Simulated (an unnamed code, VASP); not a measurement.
The cost of calculations on ZrO2

The system is a periodic cell of composition ZrO2. A run at the B3LYP level (24 atoms, 1×1×1 shifted k mesh) finished in 7.0 s in the unnamed code, on 8 threads of an Intel Xeon 6975P-C (Granite Rapids).

Cell: 24 atoms, edges of 7.511, 6.818 and 7.376 Å, angles of 63.8°, 65.7° and 61.7°, 12.02 Å³ per atom. Single points with forces, computed with the unnamed code. Settings: no spin polarisation.

Method  Basis                         k mesh         Gap (eV)  Largest force (eV/Å)  Wall time  Hardware
PBE     PAW (an earlier set), 420 eV  1×1×1          3.92      0.268                 0.85 s     8 threads, Intel Xeon 6975P-C (Granite Rapids)
r²SCAN  PAW (an earlier set), 500 eV  1×1×1 shifted  4.70      0.078                 1.5 s      8 threads, Intel Xeon 6975P-C (Granite Rapids)
B3LYP   PAW (an earlier set), 420 eV  1×1×1 shifted  6.15      0.192                 7.0 s      8 threads, Intel Xeon 6975P-C (Granite Rapids)
HSE06   PAW (an earlier set), 420 eV  1×1×1 shifted  5.84      0.195                 6.0 s      8 threads, Intel Xeon 6975P-C (Granite Rapids)
HSE06   PAW (an earlier set), 420 eV  1×1×1 shifted  5.84      0.195                 12 s       1 × NVIDIA H100 + 2 threads, AMD EPYC 7R13 (Zen 3)
PBE0    PAW (an earlier set), 420 eV  1×1×1 shifted  6.61      0.196                 7.4 s      8 threads, AMD EPYC 9R45 (Zen 5)

No ratio to PBE is drawn for the higher levels, since the runs differ in hardware or settings.

Another cell: 24 atoms, space group P2_1/c, edges of 7.511, 6.818 and 7.376 Å, angles of 63.8°, 65.7° and 61.7°, 12.02 Å³ per atom. Single points with forces and stress, computed with VASP 6.6.1. Settings: no spin polarisation.

Method  Basis                   k mesh         Pressure (GPa)  Largest force (eV/Å)  Notes
PBE     PAW (O, Zr_sv), 600 eV  1×1×1          1.3             0.564
r²SCAN  PAW (O, Zr_sv), 770 eV  1×1×1 shifted  −3.0            0.277                 symmetry off; also fields on a grid
PBE0    PAW (O, Zr_sv), 520 eV  1×1×1          −5.4            0.466                 PRECFOCK = Fast

The B3LYP run was launched with:
    dft run input.yaml --threads 8 --pin off --max-ram 18841MiB --backend cpu --events-out ev --progress --plain --runs-dir out

Times are wall-clock times, each measured once on a host shared with other jobs, which makes it rough. Other jobs may have used the GPU too. The unnamed code was a development build of December 2026, and later builds may differ in speed. Gaps are read on the k mesh, which can miss the band edges. The 1×1×1 mesh is coarse, and a denser one would cost more. The results hold for the settings shown, and need not be converged.
